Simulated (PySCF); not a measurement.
# The cost of calculations on C6H6NO2P

C6H6NO2P (SMILES COc1ncpcc1C=O) has 16 atoms, and is taken here as neutral and with spin multiplicity 1. An NMR calculation at the PBE0/pcSseg-1 level (207 basis functions) needed 31 s in PySCF, on 1 thread of an Arm Neoverse V1. Every run below took under a minute.

Neighbour distances include: C–P 1.74 to 1.75 Å, C–O 1.21 to 1.42 Å, C–N 1.32 Å, C–C 1.39 to 1.49 Å. NMR calculations, computed with PySCF 2.14.0 (with in-house routines). Settings: pcSseg-1 (207 functions); density fitting. Each run used 1 thread of an Arm Neoverse V1.

| Method | Mean C shielding (ppm) | Mean H shielding (ppm) | HOMO–LUMO gap (eV) | Wall time | Notes |
| --- | --- | --- | --- | --- | --- |
| PBE | 32.4 | 24.09 | 2.68 | 53 s |  |
| PBE0 | 31.9 | 24.01 | 4.66 | 31 s | continuum solvent, chloroform |

No cost ratio is given, since the runs differ in settings.

Each time is the wall time of a single run on a shared host, where other jobs can slow it. Results belong to these settings; their convergence is not shown here.
